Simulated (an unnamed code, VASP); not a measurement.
# The cost of calculations on NbInO4

The system is a periodic cell of composition NbInO4. A relaxation of cell and atoms at the r²SCAN+rVV10 level (6 atoms, 6×6×6 k mesh) needed 2.6 min in the unnamed code, on 2 threads of an Intel Xeon at 2.5 GHz (Skylake/Cascade Lake).

Starting cell: 6 atoms, edges of 6.293 Å, angles of 120.1°, 120.1° and 89.8°, 29.31 Å³ per atom. Relaxation of cell and atoms, run with the unnamed code. Settings: plane waves to 500 eV with PAW; a 6×6×6 k mesh; no spin polarisation. r²SCAN+rVV10 took 2.6 min on 2 threads of an Intel Xeon at 2.5 GHz (Skylake/Cascade Lake). Result: relaxed volume 29.31 Å³/atom, gap 4.92 eV.

The cell is the same as at the start above. Single point with forces and stress, run with VASP 6.6.1. Settings: plane waves to 600 eV with PAW (In_d, Nb_sv, O); a 6×6×6 k mesh; no spin polarisation; PBEsol with 1 MPI rank on an Intel Xeon. Result: gap 4.45 eV, pressure 0.0 GPa, largest force 0.028 eV/Å.

The r²SCAN+rVV10 run was launched with `dft run input.yaml --threads 2 --pin off --max-ram 2211MiB --backend cpu --events-out ev --progress --plain --runs-dir out`.

Each time is the wall time of a single run on a host shared with other jobs, which makes it rough. The times of the unnamed code are those of a development build of December 2026. Gaps are read on the k mesh, which can miss the band edges. The results hold for the settings shown, and need not be converged.
